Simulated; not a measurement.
# Timings for TlAlO3: PBE and r²SCAN

The system is a crystal of composition TlAlO3. A run at the r²SCAN level (20 atoms, 4×3×4 k mesh) needed 62 s, on 1 thread of an Arm Neoverse V2.

Cell: 20 atoms, space group Pnma, edges of 5.360, 7.612 and 5.251 Å, angles of 90°, 10.71 Å³ per atom. Single points with forces, stress, populations and field gradients, computed with an electronic-structure code. Settings: a 4×3×4 k mesh; no spin polarisation. Hardware for each run: 1 thread of an Arm Neoverse V2.
- PBE (plane waves to 420 eV with PAW): 30 s; gap 0.73 eV, pressure 0.1 GPa, largest force 0.042 eV/Å
- r²SCAN (plane waves to 500 eV with PAW): 62 s; gap 1.05 eV, pressure −6.9 GPa, largest force 0.117 eV/Å

No ratio is drawn from the two times, since the runs differ in settings.

The r²SCAN run was launched with `dft run input.yaml --threads 1 --pin off --max-ram 2560MiB --backend cpu --events-out ev --progress --plain --runs-dir out`.

Each time is the wall time of a single run on a shared host, where other jobs can slow it. The times of the program are those of a development build of December 2026. Gaps are read on the k mesh, which can miss the band edges. Results belong to these settings; their convergence is not shown here.
